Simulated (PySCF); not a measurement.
# C2H7BFP: results and run times by method

C2H7BFP (SMILES C=C[BH-](F)[PH3+]) has 12 atoms, and is taken here as neutral and with spin multiplicity 1. An NMR calculation at the B3LYP/pcSseg-2 level (285 basis functions) finished in 49 s in PySCF, on 1 thread of an Arm Neoverse N1.

Neighbour distances include: B–P 2.09 Å, B–F 1.38 Å, C–C 1.34 Å, B–C 1.59 Å. NMR calculations, run with PySCF 2.14.0 (with in-house routines). Settings: pcSseg-2 (285 functions); density fitting. Each one ran with 1 thread of an Arm Neoverse N1.

| Method | Mean C shielding (ppm) | Mean H shielding (ppm) | HOMO–LUMO gap (eV) | Wall time |
| --- | --- | --- | --- | --- |
| OPBE | 45.6 | 26.22 | 5.17 | 69 s |
| PBE | 35.6 | 26.23 | 5.13 | 69 s |
| B3LYP | 34.8 | 26.58 | 6.73 | 49 s |
| B97-2 | 42.0 | 26.52 | 6.90 | 49 s |
| PBE0 | 39.1 | 26.36 | 7.18 | 50 s |

On like hardware and at like settings, PBE0 took about 0.72 times as long as PBE. A ratio under one can come from fewer iterations or a quieter host.

Each time is the wall time of a single run on a host shared with other jobs, which makes it rough. The results hold for the settings shown, and need not be converged.
